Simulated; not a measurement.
What r²SCAN and PBE0 cost for C3H3O

C3H3O (SMILES CC#C[O-]) has 7 atoms, and is taken here with a charge of −1 and with spin multiplicity 3, which need not be its ground state. A run at the PBE0/def2-TZVPD level (178 basis functions) took 32 s, on 2 threads of an Arm Neoverse V1. Every run below took under a minute.

Neighbour distances: C–O 1.23 Å, C–C 1.25 to 1.47 Å, C–H 1.11 Å. Single point, computed with an electronic-structure code. Settings: def2-TZVPD (178 functions); unrestricted. PBE0 took 32 s on 2 threads of an Arm Neoverse V1. Result: energy −191.06194 hartree.

Another geometry was used too. Neighbour distances: C–O 1.24 Å, C–C 1.22 to 1.46 Å, C–H 1.10 to 1.11 Å. Single point, computed with an electronic-structure code. Settings: def2-SVPD (107 functions); unrestricted; no search from other starts. r²SCAN-D4 took 6.0 s on 2 threads of an Arm Neoverse V1. Result: energy −190.95042 hartree.

The PBE0/def2-TZVPD run was launched with:
    dft run input.yaml --threads 2 --pin off --max-ram 4350MiB --events-out events.jsonl --progress --plain --runs-dir runs

Times are wall-clock times, each measured once on a host shared with other jobs, which makes it rough. The times of the program are those of a development build of December 2026. Unless noted, its times include a search for a lower state from other starts. The results hold for the settings shown, and need not be converged.
